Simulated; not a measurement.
Timings for C4H5NSSe: r²SCAN, CCSD(T) and more

C4H5NSSe (SMILES Cc1n[se]cc1S) has 12 atoms, and is taken here as neutral and with spin multiplicity 1. A run at the CCSD(T)/def2-SVP level (145 basis functions) finished in 42 s, on 4 threads of an Arm Neoverse V1. Every run below took under a minute.

Neighbour distances include: N–Se 1.82 Å, C–Se 1.85 Å, C–S 1.77 Å, C–N 1.31 Å. Single points, run with an electronic-structure code. Hardware for each run: 4 threads of an Arm Neoverse V1.

Method   Basis                       Energy (hartree)  Correlation energy (hartree)  Wall time  Notes
MP2      def2-TZVPP (315 functions)  −3007.56188       −1.30130                      13 s       19 frozen orbitals
CCSD(T)  def2-SVP (145 functions)    −3006.73611       −1.15143                      42 s       19 frozen orbitals

No cost ratio is given, since the runs differ in settings.

Another geometry was used too. Neighbour distances include: N–Se 1.78 Å, C–Se 1.84 Å, C–S 1.76 Å, C–N 1.30 Å. Single point, run with an electronic-structure code. Settings: def2-SVP (145 functions); no search from other starts. r²SCAN-D4 took 2.7 s on 4 threads of an Arm Neoverse V1. Result: energy −3009.18883 hartree.

The CCSD(T)/def2-SVP run was launched with:
    dft run input.yaml --threads 4 --pin off --max-ram 7830MiB --events-out events.jsonl --progress --plain --runs-dir runs

Each time is the wall time of a single run on a host shared with other jobs, which makes it rough. The times of the program are those of a development build of December 2026. Unless noted, its times include a search for a lower state from other starts. The results hold for the settings shown, and need not be converged.
